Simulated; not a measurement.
# C8H12OS at 2 levels of theory: results, times and hardware

C8H12OS has 22 atoms, and is taken here with a charge of −1 and with spin multiplicity 2. A run at the PBE0-D4/def2-TZVP level (388 basis functions) finished in 24 s, on 4 threads of an Intel Xeon 6975P-C (Granite Rapids), building on an earlier run. Every run below took under a minute.

Neighbour distances: C–S 1.73 to 1.85 Å, C–C 1.39 to 1.45 Å, O–H 0.98 Å, C–H 1.10 to 1.19 Å. No bond of normal length joins C8H11S and HO, which come within 1.64 Å. Single points, run with an electronic-structure code. Settings: def2-TZVP (388 functions); unrestricted; no search from other starts; started from an earlier run. Each one ran with 4 threads of an Intel Xeon 6975P-C (Granite Rapids).
- PBE-D4: 6.5 s; energy −784.92291 hartree
- PBE0-D4: 24 s; energy −784.97369 hartree

No ratio is drawn from the two times, because of a start from an earlier run. The highest filled level lies above zero in at least one run, where the extra charge is then held only by the finite basis.

The PBE0-D4 run was launched with `dft run in.yaml --threads 4 --pin off --events-out ev --progress --plain --max-ram 6963MiB`.

Times are wall-clock times, each measured once on a host shared with other jobs, which makes it rough. The program was a development build of December 2026, and later builds may differ in speed. Results belong to these settings; their convergence is not shown here.
